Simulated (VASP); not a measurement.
# How long does r²SCAN take for Ru2C?

The system is a crystal of composition Ru2C. A run at the r²SCAN level (6 atoms, 6×6×10 k mesh) took 12 min in VASP, with 1 MPI rank on an AMD EPYC (Zen 5).

Cell: 6 atoms, space group Pnnm, edges of 4.799, 4.941 and 2.910 Å, angles of 90°, 11.50 Å³ per atom. Single points with forces and stress, run with VASP 6.6.1. Settings: a 6×6×10 k mesh; no spin polarisation.

| Method | Basis | Gap (eV) | Pressure (GPa) | Largest force (eV/Å) | Wall time | Hardware | Notes |
| --- | --- | --- | --- | --- | --- | --- | --- |
| PBE | PAW (C, Ru_pv), 600 eV | none | 0.0 | 0.006 | 6.3 min | 1 MPI rank, AMD EPYC (Zen 3) |  |
| r²SCAN | PAW (C, Ru_pv), 660 eV | none | −3.3 | 0.058 | 12 min | 1 MPI rank, AMD EPYC (Zen 5) | also fields on a grid |

No ratio is drawn from the two times, since the runs differ in hardware and settings. The time of r²SCAN includes a first step with PBE, which took 3.3 min.

Each step of the r²SCAN run was launched with `mpirun -np 1 vasp_std > vasp.out`.

Times are wall-clock times, each measured once on a host shared with other jobs, which makes it rough. Results belong to these settings; their convergence is not shown here.
